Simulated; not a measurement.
C12H42O20Sn12 at 3 levels of theory: results, times and hardware

C12H42O20Sn12 has 86 atoms, and is taken here with a charge of +1 and with spin multiplicity 2. A run at the PBE0-D4/def2-SVP level (970 basis functions) finished in 16 s, on one NVIDIA H100 GPU and 11 threads of an AMD EPYC 7R13 (Zen 3). Every run below took under a minute.

Neighbour distances include: Sn–Sn 3.29 to 3.41 Å, Sn–O 2.08 to 2.18 Å, Sn–C 2.14 to 2.15 Å, O–H 0.98 Å. Single points, computed with an electronic-structure code. Settings: def2-SVP (970 functions); unrestricted; no search from other starts; density fitting; core potential. Hardware for each run: one NVIDIA H100 GPU and 11 threads of an AMD EPYC 7R13 (Zen 3).

Method   Energy (hartree)  Wall time  Notes
PBE-D4   −4555.80902       8.5 s      started from an earlier run
PBE0-D4  −4555.93268       16 s
ωB97M-V  −4556.70218       51 s       started from an earlier run

No ratio to PBE-D4 is drawn for PBE0-D4 or ωB97M-V, because of different settings or a start from an earlier run.

The PBE0-D4 run was launched with:
    dft run in.yaml --threads 11 --pin off --events-out ev --progress --plain --max-ram 166912MiB --backend cuda --devices 0, --max-vram 75GiB

Times are wall-clock times, each measured once on a shared host, where other jobs can slow it. The times of the program are those of a development build of December 2026. Results belong to these settings; their convergence is not shown here.
